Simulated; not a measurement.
# Mg4S4: results and run times by method

Mg4S4 has 8 atoms, and is taken here as neutral and with spin multiplicity 1. A run at the CCSD(T)/def2-SVP level (144 basis functions) took 47 s, on 4 threads of an Arm Neoverse V1, building on an earlier run. Every run below took under a minute.

Neighbour distances: S–S 2.22 Å, Mg–S 2.29 to 2.98 Å, Mg–Mg 2.91 to 3.46 Å. Single points, computed with an electronic-structure code. Settings: no search from other starts; started from an earlier run. Each one ran with 4 threads of an Arm Neoverse V1.

| Method | Basis | Energy (hartree) | Correlation energy (hartree) | HOMO–LUMO gap (eV) | Dipole (D) | Wall time | Notes |
| --- | --- | --- | --- | --- | --- | --- | --- |
| PBE-D4 | def2-TZVP (276 functions) | −2392.27762 | – | 1.98 | 3.37 | 6.5 s | also forces |
| r²SCAN-D4 | def2-TZVP (276 functions) | −2393.23134 | – | 2.15 | – | 13 s |  |
| CAM-B3LYP-D4 | def2-TZVP (276 functions) | −2393.47143 | – | 5.08 | – | 13 s |  |
| PBE0-D4 | def2-TZVP (276 functions) | −2392.47334 | – | 3.24 | – | 12 s |  |
| r²SCAN0-D4 | def2-TZVP (276 functions) | −2393.19005 | – | 3.34 | – | 18 s |  |
| CCSD(T) | def2-SVP (144 functions) | −2388.80585 | −0.73271 | – | – | 47 s | 24 frozen orbitals |

No ratio to PBE-D4/def2-TZVP is drawn for the higher levels, since the runs differ in settings.

The CCSD(T)/def2-SVP run was launched with `dft run in.yaml --threads 4 --pin off --events-out ev --progress --plain --max-ram 4787MiB`.

Each time is the wall time of a single run on a host shared with other jobs, which makes it rough. The times of the program are those of a development build of December 2026. The results hold for the settings shown, and need not be converged.
